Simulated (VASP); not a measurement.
The cost of calculations on BI2

The system is a crystal of composition BI2. A run at the HSE06 level (6 atoms, 2×2×2 k mesh) needed 6.2 min in VASP, with 1 MPI rank on an Intel Xeon Platinum 8481C (Sapphire Rapids). Every run below took under ten minutes.

Cell: 6 atoms, space group Ibam, edges of 5.978, 5.968 and 7.017 Å, angles of 64.8°, 115.2° and 90°, 33.32 Å³ per atom. Single points with forces and stress, run with VASP 6.6.1. Settings: no spin polarisation.

Method  Basis               k mesh  Gap (eV)  Pressure (GPa)  Largest force (eV/Å)  Wall time  Hardware                                                 Notes
PBE     PAW (B, I), 500 eV  7×7×7   none      −0.5            0.314                 6.6 min    1 MPI rank, Intel Xeon                                   also fields on a grid
HSE06   PAW (B, I), 420 eV  2×2×2   none      −1.3            0.607                 6.2 min    1 MPI rank, Intel Xeon Platinum 8481C (Sapphire Rapids)

No ratio is drawn from the two times, since the runs differ in hardware and settings. The time of HSE06 includes a first step with PBE, which took 26 s.

Each step of the HSE06 run was launched with:
    mpirun -np 1 vasp_std > vasp.out

Times are wall-clock times, each measured once on a shared host, where other jobs can slow it. The 2×2×2 mesh is coarse, and a denser one would cost more. Results belong to these settings; their convergence is not shown here.
